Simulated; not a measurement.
# What LDA and CCSD(T) cost for C2H5BrN2

C2H5BrN2 (SMILES CNC(=N)Br) has 10 atoms, and is taken here as neutral and with spin multiplicity 1. A run at the CCSD(T)/def2-TZVPP level (242 basis functions) took 3.3 min, on 4 threads of an Arm Neoverse V2. Every run below took under five minutes.

Neighbour distances: C–Br 1.95 Å, C–N 1.25 to 1.44 Å, N–H 1.00 to 1.01 Å, C–H 1.09 Å. Single points, computed with an electronic-structure code. Hardware for each run: 4 threads of an Arm Neoverse V2.

| Method | Basis | Energy (hartree) | Correlation energy (hartree) | HOMO–LUMO gap (eV) | Dipole (D) | Wall time | Notes |
| --- | --- | --- | --- | --- | --- | --- | --- |
| LDA | def2-TZVPP (242 functions) | −2757.78325 | – | 4.71 | – | 1.8 s |  |
| revPBE-D4 | def2-TZVPP (242 functions) | −2762.70739 | – | 4.78 | – | 2.2 s |  |
| B97M-V | def2-TZVPP (242 functions) | −2762.47456 | – | 5.36 | – | 8.5 s |  |
| r²SCAN-D4 | def2-TZVPP (242 functions) | −2762.83580 | – | 5.24 | 2.13 | 4.9 s | also forces |
| HSE06-D4 | def2-TZVPP (242 functions) | −2762.43684 | – | 6.19 | – | 4.0 s |  |
| PBE0-D4 | def2-TZVPP (242 functions) | −2762.44280 | – | 6.97 | – | 3.5 s |  |
| r²SCANh-D4 | def2-TZVPP (242 functions) | −2762.82381 | – | 6.06 | – | 6.0 s |  |
| PBE-QIDH | def2-TZVPP (242 functions) | −2762.09598 | – | – | – | 6.5 s | 13 frozen orbitals |
| MP2 | def2-QZVPP (467 functions) | −2761.47578 | −1.39241 | – | – | 29 s | 13 frozen orbitals |
| RPA@PBE | def2-TZVPP (242 functions) | −2761.56039 | −1.59520 | – | – | 5.5 s | 13 frozen orbitals |
| CCSD(T) | def2-TZVPP (242 functions) | −2761.11752 | −1.09227 | – | – | 3.3 min | 13 frozen orbitals |

On like hardware and at like settings, PBE-QIDH/def2-TZVPP took about 3.7 times as long as LDA/def2-TZVPP, RPA@PBE/def2-TZVPP about 3.1 times and CCSD(T)/def2-TZVPP about 110 times. No ratio to LDA/def2-TZVPP is drawn for r²SCAN-D4/def2-TZVPP or MP2/def2-QZVPP, since the runs differ in settings.

The CCSD(T)/def2-TZVPP run was launched with `dft run in.yaml --threads 4 --pin off --events-out ev --progress --plain --max-ram 10444MiB`.

Each time is the wall time of a single run on a host shared with other jobs, which makes it rough. The program was a development build of December 2026, and later builds may differ in speed. Unless noted, its times include a search for a lower state from other starts. The results hold for the settings shown, and need not be converged.
